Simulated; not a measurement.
# AlSi2H5O: results and run times by method

AlSi2H5O (SMILES [AlH2][O][SiH][SiH2+]) has 9 atoms, and is taken here with a charge of +1 and with spin multiplicity 2. A run at the r²SCAN-D4/def2-SVP level (93 basis functions) needed 3.3 s, on 2 threads of an Intel Xeon at 2.7 GHz. Every run below took under ten seconds.

Neighbour distances include: Si–Si 2.27 Å, Si–O 1.60 Å, Al–O 1.72 Å, Si–H 1.46 to 1.47 Å. Single points, computed with an electronic-structure code. Settings: unrestricted. Each run used 2 threads of an Intel Xeon at 2.7 GHz.

| Method | Basis | Energy (hartree) | Wall time | Notes |
| --- | --- | --- | --- | --- |
| r²SCAN-D4 | def2-SVP (93 functions) | −898.94536 | 3.3 s | no search from other starts |
| HF | STO-3G (37 functions) | −886.81943 | 0.69 s |  |

No ratio is drawn from the two times, since the runs differ in settings.

The r²SCAN-D4/def2-SVP run was launched with `dft run input.yaml --threads 2 --pin off --max-ram 4350MiB --events-out events.jsonl --progress --plain --runs-dir runs`.

Each time is the wall time of a single run on a shared host, where other jobs can slow it. The program was a development build of December 2026, and later builds may differ in speed. Unless noted, its times include a search for a lower state from other starts. The results hold for the settings shown, and need not be converged.
